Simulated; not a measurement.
CH4F3NZr: results and run times by method

CH4F3NZr has 10 atoms, and is taken here as neutral and with spin multiplicity 1. A run at the r²SCAN-D4/def2-SVP level (121 basis functions) took 3.6 s, on 2 threads of an Arm Neoverse V1.

Neighbour distances include: Zr–F 1.90 to 2.23 Å, Zr–C 2.51 Å, C–N 1.15 Å, Zr–H 1.81 to 2.11 Å. Single points, computed with an electronic-structure code. Hardware for each run: 2 threads of an Arm Neoverse V1.

Method     Basis                     Energy (hartree)  HOMO–LUMO gap (eV)  Wall time  Notes
r²SCAN-D4  def2-SVP (121 functions)  −441.45555        4.07                3.6 s      no search from other starts; core potential
HF         STO-3G (56 functions)     −3890.90380       –                   0.69 s

No cost ratio is given, since the runs differ in settings.

The r²SCAN-D4/def2-SVP run was launched with:
    dft run input.yaml --threads 2 --pin off --max-ram 5220MiB --events-out events.jsonl --progress --plain --runs-dir runs

Times are wall-clock times, each measured once on a host shared with other jobs, which makes it rough. The program was a development build of December 2026, and later builds may differ in speed. Unless noted, its times include a search for a lower state from other starts. Results belong to these settings; their convergence is not shown here.
